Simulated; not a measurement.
# Timings for Ge6Cl6: PBE and PBE0

Ge6Cl6 has 12 atoms, and is taken here with a charge of +1 and with spin multiplicity 2. A run at the PBE0-D4/def2-SVP level (300 basis functions) finished in 1.9 min, on 6 threads of an Intel Xeon Platinum 8488C (Sapphire Rapids). Every run below took under five minutes.

Neighbour distances: Ge–Ge 2.52 to 2.65 Å, Ge–Cl 2.20 Å. Single points, computed with an electronic-structure code. Settings: def2-SVP (300 functions); unrestricted; no search from other starts. Each one ran with 6 threads of an Intel Xeon Platinum 8488C (Sapphire Rapids).

| Method | Energy (hartree) | Wall time | Notes |
| --- | --- | --- | --- |
| PBE-D4 | −15217.89881 | 21 s | started from an earlier run |
| PBE0-D4 | −15218.39416 | 1.9 min |  |

No ratio is drawn from the two times, since the runs differ in settings.

The PBE0-D4 run was launched with `dft run in.yaml --threads 6 --pin off --events-out ev --progress --plain --max-ram 7833MiB`.

Times are wall-clock times, each measured once on a host shared with other jobs, which makes it rough. The program was a development build of December 2026, and later builds may differ in speed. The results hold for the settings shown, and need not be converged.
